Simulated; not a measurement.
# Timings for FeO: PBE, PBE0 and more

FeO has 2 atoms, and is taken here with a charge of −1 and with spin multiplicity 4, which need not be its ground state. A run at the PBE0-D4/def2-SVPD level (57 basis functions) took 25 s, on 4 threads of an Intel Xeon at 2.5 GHz (Skylake/Cascade Lake). Every run below took under five minutes.

Neighbour distances: Fe–O 1.64 Å. Single points, run with an electronic-structure code. Settings: unrestricted. Each run used 4 threads of an Intel Xeon at 2.5 GHz (Skylake/Cascade Lake).

| Method | Basis | Energy (hartree) | Wall time | Notes |
| --- | --- | --- | --- | --- |
| LDA | def2-TZVPPD | −1336.00395 | 48 s |  |
| PBE-D4 | def2-TZVPPD | −1338.68230 | 45 s |  |
| r²SCAN-D4 | def2-TZVPPD | −1338.92628 | 91 s |  |
| B3LYP-D4 | def2-TZVPPD | −1339.01132 | 34 s |  |
| PBE0-D4 | def2-SVPD (57 functions) | −1338.39495 | 25 s |  |
| ωB97M-V | def2-TZVPPD | −1338.86783 | 71 s |  |
| B2PLYP | def2-TZVPPD | −1338.74785 | 63 s | 6 frozen orbitals |

No ratio to PBE-D4/def2-TZVPPD is drawn for the higher levels, because of different settings or searches for a lower state. ⟨S²⟩ of the unrestricted determinant reaches 4.55, against 3.75 for a pure spin state.

The PBE0-D4/def2-SVPD run was launched with `dft run input.yaml --threads 4 --pin off --max-ram 10240MiB --backend cpu --events-out ev --progress --plain --runs-dir out`.

Times are wall-clock times, each measured once on a host shared with other jobs, which makes it rough. The times of the program are those of a development build of December 2026. Unless noted, its times include a search for a lower state from other starts. Results belong to these settings; their convergence is not shown here.
